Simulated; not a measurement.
# How long does CCSD(T) take for CH3BClSi?

CH3BClSi (SMILES ClB1C[SiH-]1) has 7 atoms, and is taken here with a charge of −1 and with spin multiplicity 1. A run at the CCSD(T)/def2-TZVPPD level (224 basis functions) took 1.7 min, on 2 threads of an Intel Xeon Platinum 8259CL (Cascade Lake). Every run below took under five minutes.

Neighbour distances include: B–Cl 1.80 Å, Si–C 2.16 Å, B–Si 1.94 Å, B–C 1.49 Å. Single points, computed with an electronic-structure code. Settings: def2-TZVPPD (224 functions). Each one ran with 2 threads of an Intel Xeon Platinum 8259CL (Cascade Lake).

| Method | Energy (hartree) | Correlation energy (hartree) | HOMO–LUMO gap (eV) | Wall time | Notes |
| --- | --- | --- | --- | --- | --- |
| PBE-D4 | −814.09308 | – | – | 4.7 s |  |
| r²SCAN-D4 | −814.41687 | – | – | 7.0 s |  |
| B3LYP-D4 | −814.56679 | – | – | 6.0 s |  |
| PBE0-D4 | −814.16265 | – | 4.14 | 6.5 s |  |
| ωB97M-V | −814.43752 | – | – | 17 s |  |
| CCSD(T) | −813.41978 | −0.66805 | – | 1.7 min | 12 frozen orbitals |

With matching settings and hardware, r²SCAN-D4 took about 1.5 times as long as PBE-D4, ωB97M-V about 3.6 times and CCSD(T) about 21 times.

The CCSD(T) run was launched with `dft run in.yaml --threads 2 --pin off --events-out ev --progress --plain --max-ram 4352MiB`.

Each time is the wall time of a single run on a host shared with other jobs, which makes it rough. The program was a development build of December 2026, and later builds may differ in speed. Unless noted, its times include a search for a lower state from other starts. The results hold for the settings shown, and need not be converged.
